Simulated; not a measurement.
# Zn2Ga2O3: results and run times by method

The system is a periodic cell of composition Zn2Ga2O3. A run at the r²SCAN level (7 atoms, 12×12×4 k mesh) finished in 15 min, on 1 thread of an Intel Xeon at 2.7 GHz.

Cell: 7 atoms, edges of 3.060, 3.061 and 12.755 Å, angles of 90.6°, 90.2° and 120°, 14.78 Å³ per atom. Single points with forces and stress, computed with an electronic-structure code. Settings: no spin polarisation. Hardware for each run: 1 thread of an Intel Xeon at 2.7 GHz.
- PBE (plane waves to 420 eV with PAW; 8×8×2 mesh): 28 s; no gap, pressure −0.2 GPa, largest force 0.221 eV/Å
- r²SCAN (plane waves to 500 eV with PAW; 12×12×4 mesh; also bands on a path, DOS, Bader charges, populations and fields on a grid): 15 min; no gap, pressure −5.4 GPa, largest force 0.495 eV/Å

No ratio is drawn from the two times, since the runs differ in settings.

The r²SCAN run was launched with `dft run input.yaml --threads 1 --pin off --max-ram 2560MiB --backend cpu --events-out ev --progress --plain --runs-dir out`.

Each time is the wall time of a single run on a shared host, where other jobs can slow it. The times of the program are those of a development build of December 2026. Results belong to these settings; their convergence is not shown here.
